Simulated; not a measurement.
SiO2 at 2 levels of theory: results, times and hardware

The system is a crystal of composition SiO2. A relaxation of cell and atoms at the r²SCAN level (6 atoms, 4×4×4 k mesh) took 13 s, on 1 thread of an Intel Xeon Platinum 8488C (Sapphire Rapids). Every run below took under a minute.

Starting cell: 6 atoms, space group Pn-3m, edges of 4.319 Å, angles of 90°, 13.43 Å³ per atom. Relaxations of cell and atoms, computed with an electronic-structure code. Settings: a 4×4×4 k mesh; no spin polarisation.

Method  Basis        Relaxed volume (Å³/atom)  Gap (eV)  Wall time  Hardware
PBE     PAW, 420 eV  9.20                      4.52      9.2 s      1 thread, Arm Neoverse V1
r²SCAN  PAW, 500 eV  8.96                      5.74      13 s       1 thread, Intel Xeon Platinum 8488C (Sapphire Rapids)

No ratio is drawn from the two times, since the runs differ in hardware and settings.

The r²SCAN run was launched with:
    dft run input.yaml --threads 1 --pin off --max-ram 3072MiB --backend cpu --events-out ev --progress --plain --runs-dir out

Each time is the wall time of a single run on a shared host, where other jobs can slow it. The times of the program are those of a development build of December 2026. Gaps are read on the k mesh, which can miss the band edges. Results belong to these settings; their convergence is not shown here.
